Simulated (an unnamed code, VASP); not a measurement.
# Ta7BiO19 at 2 levels of theory: results, times and hardware

The system is a periodic cell of composition Ta7BiO19. A run at the r²SCAN level (54 atoms, 4×4×1 k mesh) took 5.3 min in VASP, on one NVIDIA H100 GPU and 4 MPI ranks on an AMD EPYC 7R13 (Zen 3).

Cell: 54 atoms, space group P-6c2, edges of 6.220, 6.220 and 20.030 Å, angles of 90°, 90° and 120°, 12.43 Å³ per atom. Single point with forces, stress and field gradients, run with VASP 6.6.1. Settings: plane waves to 580 eV with PAW (Bi_d, O, Ta_pv); a 4×4×1 k mesh; no spin polarisation. r²SCAN took 5.3 min on one NVIDIA H100 GPU and 4 MPI ranks on an AMD EPYC 7R13 (Zen 3). Result: gap 3.58 eV, pressure 0.8 GPa, largest force 0.118 eV/Å.

The time of r²SCAN includes a first step with PBE, which took 2.3 min. A busy host probably lengthened the run of r²SCAN.

Starting cell: 54 atoms, space group P-6c2, edges of 6.273, 6.273 and 20.217 Å, angles of 90°, 90° and 120°, 12.76 Å³ per atom. Relaxation of cell and atoms, computed with the unnamed code. Settings: plane waves to 420 eV with PAW; a 6×6×1 k mesh; no spin polarisation; PBE. Result: relaxed volume 12.78 Å³/atom, gap 3.15 eV.

Each step of the r²SCAN run was launched with `mpirun -np 4 vasp_std > vasp.out`.

Each time is the wall time of a single run on a shared host, where other jobs can slow it. Other jobs may have used the GPU too. Gaps are read on the k mesh, which can miss the band edges. Results belong to these settings; their convergence is not shown here.
